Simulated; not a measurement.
# The cost of calculations on Li6O2

Li6O2 has 8 atoms, and is taken here as neutral and with spin multiplicity 1. A run at the CCSD(T)/def2-TZVPP level (176 basis functions) finished in 40 s, on 4 threads of an Arm Neoverse V2, building on an earlier run.

Neighbour distances: Li–O 1.62 to 1.77 Å, Li–Li 2.61 to 3.09 Å. Single points, run with an electronic-structure code. Settings: no search from other starts; started from an earlier run. Hardware for each run: 4 threads of an Arm Neoverse V2.

| Method | Basis | Energy (hartree) | Correlation energy (hartree) | HOMO–LUMO gap (eV) | Dipole (D) | Wall time | Notes |
| --- | --- | --- | --- | --- | --- | --- | --- |
| PBE-D4 | def2-TZVP (146 functions) | −195.53944 | – | 1.14 | 6.51 | 1.2 s | also forces |
| r²SCAN-D4 | def2-TZVP (146 functions) | −195.72007 | – | 1.66 | – | 2.1 s |  |
| B3LYP-D4 | def2-TZVP (146 functions) | −195.88549 | – | 1.79 | – | 1.4 s |  |
| HSE06-D4 | def2-TZVP (146 functions) | −195.53478 | – | 1.53 | – | 1.2 s |  |
| PBE0-D4 | def2-TZVP (146 functions) | −195.54775 | – | 2.18 | – | 1.4 s |  |
| CCSD(T) | def2-TZVPP (176 functions) | −195.47907 | −0.82359 | – | – | 40 s | 2 frozen orbitals |

No ratio to PBE-D4/def2-TZVP is drawn for the higher levels, since the runs differ in settings.

The CCSD(T)/def2-TZVPP run was launched with `dft run in.yaml --threads 4 --pin off --events-out ev --progress --plain --max-ram 3916MiB`.

Times are wall-clock times, each measured once on a shared host, where other jobs can slow it. The times of the program are those of a development build of December 2026. Results belong to these settings; their convergence is not shown here.
